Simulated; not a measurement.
# ZrSeO: results and run times by method

The system is a crystal of composition ZrSeO. A run at the HSE06 level (6 atoms, 4×4×2 k mesh) finished in 69 s, on 4 threads of an Arm Neoverse N1.

Cell: 6 atoms, space group P4/nmm, edges of 3.673, 3.673 and 6.680 Å, angles of 90°, 15.02 Å³ per atom. Single points with forces, stress and bands on a path, computed with an electronic-structure code. Settings: no spin polarisation. Each one ran with 4 threads of an Arm Neoverse N1.

| Method | Basis | k mesh | Gap (eV) | Pressure (GPa) | Largest force (eV/Å) | Wall time | Notes |
| --- | --- | --- | --- | --- | --- | --- | --- |
| PBE | PAW, 420 eV | 8×8×4 | 0.63 | 1.7 | 0.219 | 8.6 s |  |
| r²SCAN | PAW, 500 eV | 8×8×4 | 1.01 | 0.0 | 0.002 | 15 s | also fields on a grid |
| HF | PAW, 420 eV | 4×4×2 | 7.27 | 5.6 | 0.313 | 85 s |  |
| HSE06 | PAW, 420 eV | 4×4×2 | 1.37 | −2.6 | 0.170 | 69 s | also fields on a grid |
| PBE0 | PAW, 420 eV | 4×4×2 | 2.05 | −2.5 | 0.146 | 69 s | also fields on a grid |

No ratio to PBE is drawn for r²SCAN, HSE06 or PBE0, since the runs differ in settings.

Starting cell: 6 atoms, space group P4/nmm, edges of 3.689, 3.689 and 6.683 Å, angles of 90°, 15.16 Å³ per atom. Relaxations of cell and atoms, computed with an electronic-structure code. Settings: a 6×6×4 k mesh; no spin polarisation. Each one ran with 4 threads of an Arm Neoverse N1.

| Method | Basis | Relaxed volume (Å³/atom) | Gap (eV) | Wall time |
| --- | --- | --- | --- | --- |
| PBEsol | PAW, 420 eV | 14.60 | 0.42 | 29 s |
| r²SCAN | PAW, 500 eV | 15.02 | 1.01 | 42 s |

No cost ratio is given, since the runs differ in settings.

The HSE06 run was launched with `dft run input.yaml --threads 4 --pin off --max-ram 5529MiB --backend cpu --events-out ev --progress --plain --runs-dir out`.

Times are wall-clock times, each measured once on a shared host, where other jobs can slow it. The times of the program are those of a development build of December 2026. Gaps are read on the k mesh, which can miss the band edges. The results hold for the settings shown, and need not be converged.
